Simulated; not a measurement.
# CH3Cl3NNb at 5 levels of theory: results, times and hardware

CH3Cl3NNb has 9 atoms, and is taken here as neutral and with spin multiplicity 3, which need not be its ground state. A run at the CCSD(T)/def2-SVP level (128 basis functions) took 95 s, on 2 threads of an AMD EPYC 9R45 (Zen 5).

Neighbour distances: Nb–Cl 2.31 Å, Nb–N 1.74 Å, C–N 1.42 Å, C–H 1.11 Å. Single points, run with an electronic-structure code. Settings: def2-TZVP (231 functions); unrestricted; no search from other starts; core potential. Each run used 4 threads of an Arm Neoverse V1.
- PBE-D4 (started from an earlier run): 19 s; energy −1531.80233 hartree
- r²SCAN-D4 (started from an earlier run): 38 s; energy −1532.34065 hartree
- PBE0-D4: 42 s; energy −1531.87342 hartree

No ratio to PBE-D4 is drawn for r²SCAN-D4 or PBE0-D4, because of different settings or a start from an earlier run.

Another geometry was used too. Neighbour distances: Nb–Cl 2.30 to 2.32 Å, Nb–N 1.91 Å, C–N 1.39 Å, C–H 1.11 Å. Single points, run with an electronic-structure code. Settings: unrestricted; core potential. Hardware for each run: 2 threads of an AMD EPYC 9R45 (Zen 5).
- MP2 (def2-TZVPP, 286 functions; 17 frozen orbitals): 63 s; energy −1530.51254 hartree, correlation energy −1.33075 hartree
- CCSD(T) (def2-SVP, 128 functions; 17 frozen orbitals): 95 s; energy −1529.62933 hartree, correlation energy −1.04667 hartree

No cost ratio is given, since the runs differ in settings.

The CCSD(T)/def2-SVP run was launched with `dft run input.yaml --threads 2 --pin off --max-ram 6090MiB --events-out events.jsonl --progress --plain --runs-dir runs`.

Times are wall-clock times, each measured once on a host shared with other jobs, which makes it rough. The program was a development build of December 2026, and later builds may differ in speed. Unless noted, its times include a search for a lower state from other starts. Results belong to these settings; their convergence is not shown here.
